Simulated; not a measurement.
What PBEsol and HSE06 cost for Ag16I16

The system is a slab of composition Ag16I16. A run at the HSE06 level (32 atoms, 3×4×1 k mesh) needed 2.0 min, on one NVIDIA GB300 GPU and 8 threads of an Arm Neoverse V2. Every run below took under five minutes.

Cell: 32 atoms, edges of 7.454, 4.560 and 41.959 Å, angles of 90°. Single point with forces, populations and analysis of states, computed with an electronic-structure code. Settings: plane waves to 420 eV with PAW; a 3×4×1 k mesh; no spin polarisation. HSE06 took 2.0 min on one NVIDIA GB300 GPU and 8 threads of an Arm Neoverse V2. Result: gap 2.57 eV, largest force 0.369 eV/Å.

Starting cell: 32 atoms, edges of 7.454, 4.560 and 41.959 Å, angles of 90°. Its atoms' positions may differ from those above. Relaxation of the atoms, run with an electronic-structure code. Further output: populations. Settings: plane waves to 420 eV with PAW; a 4×6×1 k mesh; no spin polarisation. PBEsol took 61 s on one NVIDIA GB300 GPU and 8 threads of an Arm Neoverse V2. Result: gap 1.34 eV.

The HSE06 run was launched with:
    dft run in.yaml --threads 8 --pin off --max-ram 118750MiB --runs-dir r --events-out ev --progress --plain --backend cuda --devices 0,

Each time is the wall time of a single run on a shared host, where other jobs can slow it. Other jobs may have used the GPU too. The times of the program are those of a development build of December 2026. Gaps lie between the cell's highest filled and lowest empty level on the k mesh. Results belong to these settings; their convergence is not shown here.
